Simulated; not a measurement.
How long does CCSD(T) take for AlSiH4OF3?

AlSiH4OF3 has 10 atoms, and is taken here as neutral and with spin multiplicity 1. A run at the CCSD(T)/def2-SVP level (112 basis functions) finished in 7.5 s, on 2 threads of an Intel Xeon 6975P-C (Granite Rapids). Every run below took under ten seconds.

Neighbour distances include: Si–F 1.61 to 1.97 Å, Al–F 1.79 Å, Si–O 1.75 Å, Al–O 1.91 Å. Single points, run with an electronic-structure code. Each one ran with 2 threads of an Intel Xeon 6975P-C (Granite Rapids).

Method   Basis                       Energy (hartree)  Correlation energy (hartree)  Wall time  Notes
MP2      def2-TZVPP (264 functions)  −908.04111        −1.20695                      4.5 s      14 frozen orbitals
CCSD(T)  def2-SVP (112 functions)    −907.12064        −0.96297                      7.5 s      14 frozen orbitals

No cost ratio is given, since the runs differ in settings.

The CCSD(T)/def2-SVP run was launched with:
    dft run input.yaml --threads 2 --pin off --max-ram 5220MiB --events-out events.jsonl --progress --plain --runs-dir runs

Each time is the wall time of a single run on a host shared with other jobs, which makes it rough. The program was a development build of December 2026, and later builds may differ in speed. Unless noted, its times include a search for a lower state from other starts. Results belong to these settings; their convergence is not shown here.
